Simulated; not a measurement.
C4H3BF4 at 2 levels of theory: results, times and hardware

C4H3BF4 (SMILES C=C(F)C(F)=CB(F)F) has 12 atoms, and is taken here as neutral and with spin multiplicity 3, which need not be its ground state. A run at the PBE0/def2-SVPD level (216 basis functions) finished in 12 s, on 4 threads of an Arm Neoverse V1.

Neighbour distances include: C–F 1.34 Å, B–F 1.32 to 1.33 Å, C–C 1.34 to 1.47 Å, B–C 1.54 Å. Single point, run with an electronic-structure code. Settings: def2-SVPD (216 functions); unrestricted. PBE0 took 12 s on 4 threads of an Arm Neoverse V1. Result: energy −577.43242 hartree.

Another geometry was used too. Neighbour distances include: C–F 1.34 to 1.35 Å, B–F 1.31 to 1.32 Å, C–C 1.33 to 1.46 Å, B–C 1.55 Å. Single point, computed with an electronic-structure code. Settings: def2-SVP (141 functions); unrestricted; no search from other starts. r²SCAN-D4 took 4.5 s on 4 threads of an Arm Neoverse V1. Result: energy −577.72475 hartree.

The PBE0/def2-SVPD run was launched with:
    dft run input.yaml --threads 4 --pin off --max-ram 7830MiB --events-out events.jsonl --progress --plain --runs-dir runs

Each time is the wall time of a single run on a shared host, where other jobs can slow it. The program was a development build of December 2026, and later builds may differ in speed. Unless noted, its times include a search for a lower state from other starts. The results hold for the settings shown, and need not be converged.
